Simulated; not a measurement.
Timings for CuCdO3: PBE and r²SCAN

The system is a crystal of composition CuCdO3. A run at the r²SCAN level (10 atoms, 10×10×4 k mesh) needed 4.7 min, on 1 thread of an Intel Xeon at 2.7 GHz. Every run below took under ten minutes.

Cell: 10 atoms, space group Cmcm, edges of 5.182, 5.182 and 7.204 Å, angles of 90°, 90° and 146.2°, 10.75 Å³ per atom. Single points with forces, stress and populations, computed with an electronic-structure code. Settings: a 10×10×4 k mesh; spin-polarised. Hardware for each run: 1 thread of an Intel Xeon at 2.7 GHz.

Method  Basis        Gap (eV)  Pressure (GPa)  Largest force (eV/Å)  Net moment (μB)  Wall time  Notes
PBE     PAW, 420 eV  none      0.0             0.001                 0.72             7.8 min    also bands on a path, DOS, Bader charges and fields on a grid
r²SCAN  PAW, 500 eV  none      −6.8            0.162                 2.25             4.7 min

No cost ratio is given, since the runs differ in settings.

The r²SCAN run was launched with:
    dft run input.yaml --threads 1 --pin off --max-ram 2560MiB --backend cpu --events-out ev --progress --plain --runs-dir out

Each time is the wall time of a single run on a shared host, where other jobs can slow it. The times of the program are those of a development build of December 2026. With spin, its times can include a search for a lower state. Some runs may not have reached the lowest state. Results belong to these settings; their convergence is not shown here.
